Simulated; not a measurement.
# TiNH4ClF2 at 2 levels of theory: results, times and hardware

TiNH4ClF2 has 9 atoms, and is taken here as neutral and with spin multiplicity 1. A geometry optimisation at the r²SCANh/def2-SVP level (111 basis functions) finished in 31 s, on 4 threads of an Intel Xeon Platinum 8259CL (Cascade Lake).

Neighbour distances at the start include: Ti–Cl 2.33 Å, Ti–F 1.73 Å, Ti–N 1.83 Å, N–H 1.02 Å. No bond of normal length joins TiNH2ClF2 and H2, which come within 2.58 Å. Geometry optimisation, computed with an electronic-structure code. Settings: def2-SVP (111 functions). r²SCANh took 31 s on 4 threads of an Intel Xeon Platinum 8259CL (Cascade Lake). Result: energy −1566.09010 hartree, dipole 3.07 D.

Neighbour distances at the start include: Ti–Cl 2.22 Å, Ti–F 1.75 to 1.80 Å, Ti–N 1.85 Å, N–H 1.03 Å. No bond of normal length joins TiNH2ClF2 and H2, which come within 2.13 Å. Geometry optimisation, run with an electronic-structure code. Settings: def2-SVP (111 functions). PBE took 36 s on 2 threads of an Intel Xeon 6975P-C (Granite Rapids). Result: energy −1565.62783 hartree, dipole 3.23 D.

The r²SCANh run was launched with `dft run input.yaml --threads 4 --pin off --max-ram 5120MiB --backend cpu --events-out ev --progress --plain --runs-dir out`.

Each time is the wall time of a single run on a host shared with other jobs, which makes it rough. The program was a development build of December 2026, and later builds may differ in speed. Unless noted, its times include a search for a lower state from other starts. Results belong to these settings; their convergence is not shown here.
